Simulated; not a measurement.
# Timings for MnO: PBE and r²SCAN

The system is a crystal of composition MnO. A run at the r²SCAN+U level (4 atoms, 5×5×4 k mesh) needed 15 s, on 4 threads of an Arm Neoverse N1. Every run below took under a minute.

Cell: 4 atoms, space group P4_2/mmc, edges of 3.583, 3.583 and 4.460 Å, angles of 90°, 14.31 Å³ per atom. Single points with forces and stress, computed with an electronic-structure code. Settings: spin-polarised.
- PBE (plane waves to 420 eV with PAW; 8×8×6 mesh): 6.8 s on 2 threads of an Arm Neoverse V2; no gap, pressure −12.3 GPa, net moment 7.58 μB
- r²SCAN+U (plane waves to 500 eV with PAW; 5×5×4 mesh; U = 2.5 eV on Mn; also populations and fields on a grid): 15 s on 4 threads of an Arm Neoverse N1; no gap, pressure −0.8 GPa, net moment 0.00 μB

No ratio is drawn from the two times, since the runs differ in hardware and settings.

The r²SCAN+U run was launched with `dft run input.yaml --threads 4 --pin off --max-ram 6144MiB --backend cpu --events-out ev --progress --plain --runs-dir out`.

Times are wall-clock times, each measured once on a host shared with other jobs, which makes it rough. The times of the program are those of a development build of December 2026. With spin, its times can include a search for a lower state. Results belong to these settings; their convergence is not shown here.
